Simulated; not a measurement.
# The cost of calculations on SiSbH3ClF

SiSbH3ClF (SMILES F[SiH](Cl)[SbH2]) has 7 atoms, and is taken here as neutral and with spin multiplicity 3, which need not be its ground state. A run at the PBE0/def2-TZVPD level (212 basis functions) took 13 s, on 2 threads of an Intel Xeon 6975P-C (Granite Rapids). Every run below took under a minute.

Neighbour distances include: Si–Sb 2.56 Å, Si–Cl 2.06 Å, Si–F 1.62 Å, Sb–H 1.72 Å. Single point, run with an electronic-structure code. Settings: def2-TZVPD (212 functions); unrestricted; core potential. PBE0 took 13 s on 2 threads of an Intel Xeon 6975P-C (Granite Rapids). Result: energy −1091.24388 hartree.

Another geometry was used too. Neighbour distances include: Si–Sb 2.52 Å, Si–Cl 2.02 Å, Si–F 1.62 Å, Sb–H 1.69 Å. Single point, run with an electronic-structure code. Settings: def2-SVP (91 functions); unrestricted; no search from other starts; core potential. r²SCAN-D4 took 1.9 s on 2 threads of an Intel Xeon 6975P-C (Granite Rapids). Result: energy −1091.19595 hartree.

The PBE0/def2-TZVPD run was launched with `dft run input.yaml --threads 2 --pin off --max-ram 5220MiB --events-out events.jsonl --progress --plain --runs-dir runs`.

Each time is the wall time of a single run on a shared host, where other jobs can slow it. The times of the program are those of a development build of December 2026. Unless noted, its times include a search for a lower state from other starts. Results belong to these settings; their convergence is not shown here.
